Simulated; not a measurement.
How long does CCSD(T) take for CH7AlN?

CH7AlN (SMILES N[CH2][AlH3-]) has 10 atoms, and is taken here with a charge of −1 and with spin multiplicity 1. A run at the CCSD(T)/def2-SVPD level (120 basis functions) finished in 7.8 s, on 2 threads of an Intel Xeon Platinum 8375C (Ice Lake). Every run below took under ten seconds.

Neighbour distances include: Al–C 2.04 Å, C–N 1.47 Å, Al–H 1.64 to 1.66 Å, N–H 1.02 Å. Single points, run with an electronic-structure code. Hardware for each run: 2 threads of an Intel Xeon Platinum 8375C (Ice Lake).

Method   Basis                        Energy (hartree)  Correlation energy (hartree)  Wall time  Notes
MP2      def2-TZVPPD (241 functions)  −338.86217        −0.51849                      5.1 s      7 frozen orbitals
CCSD(T)  def2-SVPD (120 functions)    −338.65994        −0.50325                      7.8 s      7 frozen orbitals

No cost ratio is given, since the runs differ in settings.

Another geometry was used too. Neighbour distances include: Al–C 2.07 Å, C–N 1.49 Å, Al–H 1.61 to 1.63 Å, N–H 1.02 Å. Single point, computed with an electronic-structure code. Settings: def2-SVPD (120 functions); no search from other starts. r²SCAN-D4 took 1.4 s on 2 threads of an Intel Xeon Platinum 8375C (Ice Lake). Result: energy −339.27853 hartree, HOMO–LUMO gap 5.26 eV.

The CCSD(T)/def2-SVPD run was launched with:
    dft run input.yaml --threads 2 --pin off --max-ram 4350MiB --events-out events.jsonl --progress --plain --runs-dir runs

Each time is the wall time of a single run on a shared host, where other jobs can slow it. The program was a development build of December 2026, and later builds may differ in speed. Unless noted, its times include a search for a lower state from other starts. The results hold for the settings shown, and need not be converged.
